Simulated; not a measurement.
# The cost of calculations on CHB3

CHB3 (SMILES [B+]1B2C=[B-]12) has 5 atoms, and is taken here as neutral and with spin multiplicity 1. A run at the r²SCAN-D4/def2-SVP level (61 basis functions) needed 0.96 s, on 1 thread of an Arm Neoverse V2. Every run below took under ten seconds.

Neighbour distances: B–C 1.48 Å, B–B 1.54 to 1.77 Å, C–H 1.08 Å. Single points, computed with an electronic-structure code. Hardware for each run: 1 thread of an Arm Neoverse V2.

| Method | Basis | Energy (hartree) | HOMO–LUMO gap (eV) | Wall time | Notes |
| --- | --- | --- | --- | --- | --- |
| r²SCAN-D4 | def2-SVP (61 functions) | −112.86075 | 1.45 | 0.96 s | no search from other starts |
| HF | STO-3G (21 functions) | −110.73522 | – | 0.08 s |  |

No cost ratio is given, since the runs differ in settings.

The r²SCAN-D4/def2-SVP run was launched with `dft run input.yaml --threads 1 --pin off --max-ram 2610MiB --events-out events.jsonl --progress --plain --runs-dir runs`.

Each time is the wall time of a single run on a shared host, where other jobs can slow it. The times of the program are those of a development build of December 2026. Unless noted, its times include a search for a lower state from other starts. Results belong to these settings; their convergence is not shown here.
